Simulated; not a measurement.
What SVWN5 and B97M-V cost for GeSiH4S2

GeSiH4S2 has 8 atoms, and is taken here with a charge of +1 and with spin multiplicity 2. A run at the B97M-V/ANO-RCC-VTZP level (201 basis functions) finished in 22 s, on 4 threads of an Intel Xeon Platinum 8559C (Emerald Rapids). Every run below took under a minute.

Neighbour distances include: Ge–S 2.20 Å, Ge–Si 2.37 Å, S–S 2.14 Å, Ge–H 1.53 Å. Single points with forces, run with an electronic-structure code. Settings: unrestricted. Each one ran with 4 threads of an Intel Xeon Platinum 8559C (Emerald Rapids).

Method  Basis                         Energy (hartree)  Wall time
SVWN5   aug-pcseg-2 (301 functions)   −3158.08775       36 s
B97M-V  ANO-RCC-VTZP (201 functions)  −3188.87777       22 s

No ratio is drawn from the two times, since the runs differ in settings.

The B97M-V/ANO-RCC-VTZP run was launched with:
    dft run in.yaml --threads 4 --pin off --events-out ev --progress --plain --max-ram 10444MiB

Times are wall-clock times, each measured once on a host shared with other jobs, which makes it rough. The times of the program are those of a development build of December 2026. Unless noted, its times include a search for a lower state from other starts. Results belong to these settings; their convergence is not shown here.
